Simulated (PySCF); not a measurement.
# AlHOBrCl: results and run times by method

The system is AlHOBrCl in a periodic box. A run at the G₀W₀@PBE0 level (5 atoms, 1×1×1 k mesh) finished in 27 s in PySCF, on 2 threads of an Intel Xeon at 2.7 GHz, building on an earlier run.

Cell: 5 atoms, edges of 12.000, 13.000 and 12.000 Å, angles of 90°. Single points, run with PySCF 2.14.0. Settings: Gaussian basis def2-svp (all-electron); a 1×1×1 k mesh; no spin polarisation; integrals read from an earlier run. Each one ran with 2 threads of an Intel Xeon at 2.7 GHz.
- RPA@PBE (20 frozen bands; time includes a second solve with a finite-size correction): 50 s; correlation energy −4.832 eV/atom
- G₀W₀@PBE0 (20 frozen bands): 27 s; gap 11.72 eV

No ratio is drawn from the two times, because of a start from an earlier run. The 11.72 eV of G₀W₀@PBE0 is a quasiparticle gap; its starting point has 8.08 eV.

The G₀W₀@PBE0 run was launched with `OMP_NUM_THREADS=2 python -u run.py > log`.

Times are wall-clock times, each measured once on a host shared with other jobs, which makes it rough. Gaps lie between the cell's highest filled and lowest empty level on the k mesh. Results belong to these settings; their convergence is not shown here.
